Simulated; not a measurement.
# How long does CCSDT(Q) take for AlPH2?

AlPH2 has 4 atoms, and is taken here as neutral and with spin multiplicity 3, which need not be its ground state. A run at the CCSDT(Q)/cc-pVTZ level (96 basis functions) finished in 61 s, on one NVIDIA H100 GPU and 2 threads of an AMD EPYC 7R13 (Zen 3). Every run below took under five minutes.

Neighbour distances: Al–P 2.13 Å, P–H 1.45 Å, Al–H 1.58 Å. Single points, computed with an electronic-structure code.

| Method | Basis | Energy (hartree) | Correlation energy (hartree) | Dipole (D) | Wall time | Hardware | Notes |
| --- | --- | --- | --- | --- | --- | --- | --- |
| LDA | cc-pVTZ (96 functions) | −582.52973 | – | – | 21 s | 1 × NVIDIA H100 + 2 threads, AMD EPYC 7R13 (Zen 3) | unrestricted |
| PBE | cc-pVTZ (96 functions) | −584.57068 | – | – | 18 s | 1 × NVIDIA H100 + 2 threads, AMD EPYC 7R13 (Zen 3) | unrestricted |
| r²SCAN | cc-pVTZ (96 functions) | −584.81648 | – | 1.14 | 13 s | 1 × NVIDIA H100 + 2 threads, AMD EPYC 7R13 (Zen 3) | unrestricted; also forces |
| HF | cc-pVTZ (96 functions) | −583.72470 | – | – | 8.5 s | 1 thread, AMD EPYC 7R13 (Zen 3) | unrestricted |
| B3LYP | cc-pVTZ (96 functions) | −584.90800 | – | – | 15 s | 1 × NVIDIA H100 + 2 threads, AMD EPYC 7R13 (Zen 3) | unrestricted |
| PBE0 | cc-pVTZ (96 functions) | −584.62420 | – | 1.13 | 11 s | 1 × NVIDIA H100 + 2 threads, AMD EPYC 7R13 (Zen 3) | unrestricted; also forces |
| ωB97M-V | cc-pVTZ (96 functions) | −584.81685 | – | 1.16 | 15 s | 1 × NVIDIA H100 + 2 threads, AMD EPYC 7R13 (Zen 3) | unrestricted; also forces |
| B2PLYP | cc-pVTZ (96 functions) | −584.61982 | – | – | 13 s | 1 × NVIDIA H100 + 2 threads, AMD EPYC 7R13 (Zen 3) | 10 frozen orbitals; unrestricted |
| RPA@PBE | cc-pVTZ (96 functions) | −584.10503 | −0.40247 | – | 33 s | 1 × NVIDIA H100 + 2 threads, AMD EPYC 7R13 (Zen 3) | 10 frozen orbitals; unrestricted |
| CCSD(T) | cc-pVTZ (96 functions) | −583.96370 | −0.23898 | – | 51 s | 1 × NVIDIA H100 + 2 threads, AMD EPYC 7R13 (Zen 3) | 10 frozen orbitals; unrestricted; also forces |
| CCSD(T) | def2-QZVPP (200 functions) | −583.98652 | −0.25308 | – | 32 s | 1 × NVIDIA H100 + 2 threads, AMD EPYC 7R13 (Zen 3) | 10 frozen orbitals; unrestricted |
| CCSDT(Q) | cc-pVTZ (96 functions) | −583.96578 | −0.24106 | – | 61 s | 1 × NVIDIA H100 + 2 threads, AMD EPYC 7R13 (Zen 3) | 10 frozen orbitals; unrestricted |
| CCSDTQ | cc-pVDZ (46 functions) | −583.89529 | −0.20154 | – | 1.9 min | 1 × NVIDIA H100 + 2 threads, AMD EPYC 7R13 (Zen 3) | 10 frozen orbitals; restricted open-shell |
| full CI | 6-31G (30 functions) | −583.70609 | – | – | 38 s | 1 × NVIDIA H100 + 2 threads, AMD EPYC 7R13 (Zen 3) | 10 frozen orbitals; restricted open-shell |

No ratio to PBE/cc-pVTZ is drawn for the higher levels, because of different settings or searches for a lower state. CCSDT(Q)/cc-pVTZ lies 2.08 millihartree below CCSD(T)/cc-pVTZ. The T1 diagnostic reaches 0.053, so coupled cluster is less dependable here than usual.

The CCSDT(Q)/cc-pVTZ run was launched with `dft run in.yaml --threads 2 --pin off --events-out ev --progress --plain --max-ram 24576MiB --backend cuda --devices 0, --max-vram 18GiB`.

Times are wall-clock times, each measured once on a shared host, where other jobs can slow it. Other jobs may have used the GPU too. The times of the program are those of a development build of December 2026. Unless noted, its times include a search for a lower state from other starts. Results belong to these settings; their convergence is not shown here.
